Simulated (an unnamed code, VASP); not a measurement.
# Timings for NaB30P32: PBEsol and HSE06

The system is a supercell of composition NaB30P32 with a charge of +1 per cell. A run at the HSE06 level (63 atoms, 1×1×1 shifted k mesh) took 18 s in the unnamed code, on one NVIDIA GB200 GPU and 8 threads of an Arm Neoverse V2.

Cell: 63 atoms, edges of 9.040 Å, angles of 90°, 11.73 Å³ per atom. Single point with forces, populations and analysis of states, run with the unnamed code. Settings: plane waves to 420 eV with PAW; a 1×1×1 shifted k mesh; spin-polarised; symmetry off. HSE06 took 18 s on one NVIDIA GB200 GPU and 8 threads of an Arm Neoverse V2. Result: largest force 0.188 eV/Å.

At one k point in this cell, the results of HSE06 may be off.

Cell: 63 atoms, edges of 9.040 Å, angles of 90°, 11.73 Å³ per atom. Its atoms' positions may differ from those above. Single point with forces, stress and fields on a grid, run with VASP 6.6.1. Settings: plane waves to 420 eV with PAW (B, Na_pv, P); a 1×1×1 shifted k mesh; no spin polarisation; symmetry off. Result: largest force 0.745 eV/Å.

The forces show that the atoms are well away from equilibrium.

The HSE06 run was launched with `dft run in.yaml --threads 8 --pin off --max-ram 118750MiB --runs-dir r --events-out ev --progress --plain --backend cuda --devices 0, --max-vram 170GiB`.

Times are wall-clock times, each measured once on a shared host, where other jobs can slow it. Other jobs may have used the GPU too. The unnamed code was a development build of December 2026, and later builds may differ in speed. With spin, its times can include a search for a lower state. Results belong to these settings; their convergence is not shown here.
